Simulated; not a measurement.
How long does CCSD(T) take for CBrClFSi?

CBrClFSi (SMILES F[Si+]=C(Cl)Br) has 5 atoms, and is taken here with a charge of +1 and with spin multiplicity 1. A run at the CCSD(T)/def2-SVP level (96 basis functions) took 11 s, on 1 thread of an Arm Neoverse V2. Every run below took under a minute.

Neighbour distances: C–Br 1.83 Å, C–Cl 1.67 Å, Si–F 1.60 Å, Si–C 2.10 Å. Single points, run with an electronic-structure code. Hardware for each run: 1 thread of an Arm Neoverse V2.

Method   Basis                       Energy (hartree)  Correlation energy (hartree)  HOMO–LUMO gap (eV)  Wall time  Notes
PBE0     def2-TZVPD (223 functions)  −3460.84092       –                             3.44                16 s       also forces
MP2      def2-TZVPP (194 functions)  −3458.86432       −0.94350                      –                   9.0 s      21 frozen orbitals
CCSD(T)  def2-SVP (96 functions)     −3457.95922       −0.80017                      –                   11 s       21 frozen orbitals

No ratio to PBE0/def2-TZVPD is drawn for MP2/def2-TZVPP or CCSD(T)/def2-SVP, since the runs differ in settings.

Another geometry was used too. Neighbour distances: C–Br 1.86 Å, C–Cl 1.65 Å, Si–F 1.59 Å, Si–C 1.97 Å. Single point, run with an electronic-structure code. Settings: def2-SVP (96 functions); no search from other starts. r²SCAN-D4 took 2.8 s on 1 thread of an Arm Neoverse V2. Result: energy −3460.67644 hartree.

The CCSD(T)/def2-SVP run was launched with:
    dft run input.yaml --threads 1 --pin off --max-ram 2610MiB --events-out events.jsonl --progress --plain --runs-dir runs

Times are wall-clock times, each measured once on a shared host, where other jobs can slow it. The times of the program are those of a development build of December 2026. Unless noted, its times include a search for a lower state from other starts. Results belong to these settings; their convergence is not shown here.
